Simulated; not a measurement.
# The cost of calculations on Zr31O65

The system is a supercell of composition Zr31O65 with a charge of +3 per cell. A run at the HSE06 level (96 atoms, 1×1×1 shifted k mesh) took 3.6 min, on one NVIDIA GB300 GPU and 8 threads of an Arm Neoverse V2. Every run below took under five minutes.

Cell: 96 atoms, edges of 10.256, 10.423 and 10.590 Å, angles of 90°, 99.6° and 90°, 11.63 Å³ per atom. Single point with forces, populations and analysis of states, run with an electronic-structure code. Settings: plane waves to 420 eV with PAW; a 1×1×1 shifted k mesh; spin-polarised; symmetry off. HSE06 took 3.6 min on one NVIDIA GB300 GPU and 8 threads of an Arm Neoverse V2. Result: gap 0.46 eV, largest force 1.599 eV/Å, net moment 1.00 μB.

At one k point in this cell, the results of HSE06 may be off. The forces show that the atoms are well away from equilibrium.

Starting cell: 96 atoms, edges of 10.256, 10.423 and 10.590 Å, angles of 90°, 99.6° and 90°, 11.63 Å³ per atom. Its atoms' positions may differ from those above. Relaxation of the atoms, computed with an electronic-structure code. Further output: populations. Settings: plane waves to 420 eV with PAW; a 1×1×1 shifted k mesh; spin-polarised; symmetry off. PBEsol took 75 s on one NVIDIA GB300 GPU and 8 threads of an Arm Neoverse V2. Result: gap 0.03 eV, net moment 1.00 μB.

The HSE06 run was launched with `dft run in.yaml --threads 8 --pin off --max-ram 118750MiB --runs-dir r --events-out ev --progress --plain --backend cuda --devices 0,`.

Times are wall-clock times, each measured once on a shared host, where other jobs can slow it. Other jobs may have used the GPU too. The program was a development build of December 2026, and later builds may differ in speed. With spin, its times can include a search for a lower state. Gaps lie between the cell's highest filled and lowest empty level on the k mesh. Some runs may not have reached the lowest state. Results belong to these settings; their convergence is not shown here.
